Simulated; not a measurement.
# Hg4ZnTe5 at 2 levels of theory: results, times and hardware

The system is a crystal of composition Hg4ZnTe5. A relaxation of cell and atoms at the r²SCAN+rVV10 level (10 atoms, 6×6×6 k mesh) took 2.8 min, on 4 threads of an AMD EPYC 9R45 (Zen 5). Every run below took under five minutes.

Starting cell: 10 atoms, space group R3m, edges of 18.741 Å, angles of 13.9°, 33.17 Å³ per atom. Relaxation of cell and atoms, run with an electronic-structure code. Settings: plane waves to 500 eV with PAW; a 6×6×6 k mesh; no spin polarisation. r²SCAN+rVV10 took 2.8 min on 4 threads of an AMD EPYC 9R45 (Zen 5). Result: relaxed volume 33.39 Å³/atom, no gap.

Another cell: 10 atoms, space group R3m, edges of 4.658, 4.658 and 19.171 Å, angles of 83°, 83° and 60°, 35.66 Å³ per atom. Single point with forces, stress, Bader charges and fields on a grid, run with an electronic-structure code. Settings: plane waves to 420 eV with PAW; a 6×6×6 k mesh; no spin polarisation. PBEsol took 2.5 min on 2 threads of an Arm Neoverse N1. Result: no gap, pressure −2.6 GPa, largest force 0.093 eV/Å.

The r²SCAN+rVV10 run was launched with `dft run input.yaml --threads 4 --pin off --max-ram 4608MiB --backend cpu --events-out ev --progress --plain --runs-dir out`.

Each time is the wall time of a single run on a host shared with other jobs, which makes it rough. The times of the program are those of a development build of December 2026. The results hold for the settings shown, and need not be converged.
